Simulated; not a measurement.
Timings for O: PBE, HSE06 and more

The system is a crystal of composition O. A run at the HSE06 level (2 atoms, 5×5×5 k mesh) needed 6.8 s, on 2 threads of an Arm Neoverse V2. Every run below took under five minutes.

Cell: 2 atoms, space group R-3m, edges of 4.203 Å, angles of 47°, 18.13 Å³ per atom. Single points with forces and stress, computed with an electronic-structure code. Settings: no spin polarisation.

Method      Basis        k mesh  Gap (eV)  Pressure (GPa)  Largest force (eV/Å)  Wall time  Hardware                         Notes
PBE         PAW, 420 eV  9×9×9   none      −3.0            0.371                 2.1 s      1 thread, Intel Xeon at 2.3 GHz  also fields on a grid
r²SCAN      PAW, 500 eV  5×5×5   none      −5.4            1.116                 2.0 s      2 threads, Arm Neoverse V2       also DOS
HSE06       PAW, 420 eV  5×5×5   none      −7.6            2.362                 6.8 s      2 threads, Arm Neoverse V2       also DOS
LC-ωPBE-D4  PAW, 420 eV  5×5×5   none      −10.7           2.458                 23 s       1 thread, Arm Neoverse V2
PBE0        PAW, 420 eV  5×5×5   none      −7.9            2.328                 9.2 s      2 threads, Arm Neoverse V2       also DOS

No ratio to PBE is drawn for the higher levels, since the runs differ in hardware and settings.

Starting cell: 2 atoms, space group R-3m, edges of 3.784 Å, angles of 44.2°, 11.96 Å³ per atom. Relaxations of cell and atoms, computed with an electronic-structure code. Settings: no spin polarisation.

Method  Basis        k mesh    Relaxed volume (Å³/atom)  Gap (eV)  Wall time  Hardware                                               Notes
LDA     PAW, 420 eV  20×20×20  9.40                      none      86 s       1 thread, Intel Xeon 6975P-C (Granite Rapids)          also fields on a grid
r²SCAN  PAW, 520 eV  9×9×9     10.33                     none      28 s       1 thread, Intel Xeon Platinum 8488C (Sapphire Rapids)

No cost ratio is given, since the runs differ in hardware and settings.

The HSE06 run was launched with:
    dft run input.yaml --threads 2 --pin off --max-ram 5632MiB --backend cpu --events-out ev --progress --plain --runs-dir out

Each time is the wall time of a single run on a shared host, where other jobs can slow it. The program was a development build of December 2026, and later builds may differ in speed. The results hold for the settings shown, and need not be converged.
